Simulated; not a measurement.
# C2H2NSi at 3 levels of theory: results, times and hardware

C2H2NSi (SMILES C=C=[N+]=[Si]) has 6 atoms, and is taken here with a charge of +1 and with spin multiplicity 1. A run at the CCSD(T)/def2-TZVPP level (163 basis functions) took 61 s, on 2 threads of an AMD EPYC (Zen 3). Every run below took under five minutes.

Neighbour distances: Si–N 1.64 Å, C–N 1.23 Å, C–C 1.29 Å, C–H 1.09 Å. Single points, computed with an electronic-structure code. Hardware for each run: 2 threads of an AMD EPYC (Zen 3).

| Method | Basis | Energy (hartree) | Correlation energy (hartree) | HOMO–LUMO gap (eV) | Wall time | Notes |
| --- | --- | --- | --- | --- | --- | --- |
| PBE0 | def2-TZVPD (172 functions) | −421.09659 | – | 3.80 | 15 s | also forces |
| CCSD(T) | def2-TZVPP (163 functions) | −420.65198 | −0.61793 | – | 61 s | 8 frozen orbitals |

No cost ratio is given, since the runs differ in settings.

Another geometry was used too. Neighbour distances: Si–N 1.65 Å, C–N 1.23 Å, C–C 1.28 Å, C–H 1.08 Å. Single point, run with an electronic-structure code. Settings: def2-SVP (70 functions); no search from other starts. r²SCAN-D4 took 2.6 s on 2 threads of an AMD EPYC (Zen 3). Result: energy −421.02203 hartree.

The CCSD(T)/def2-TZVPP run was launched with `dft run input.yaml --threads 2 --pin off --max-ram 4350MiB --events-out events.jsonl --progress --plain --runs-dir runs`.

Times are wall-clock times, each measured once on a shared host, where other jobs can slow it. The times of the program are those of a development build of December 2026. Unless noted, its times include a search for a lower state from other starts. Results belong to these settings; their convergence is not shown here.
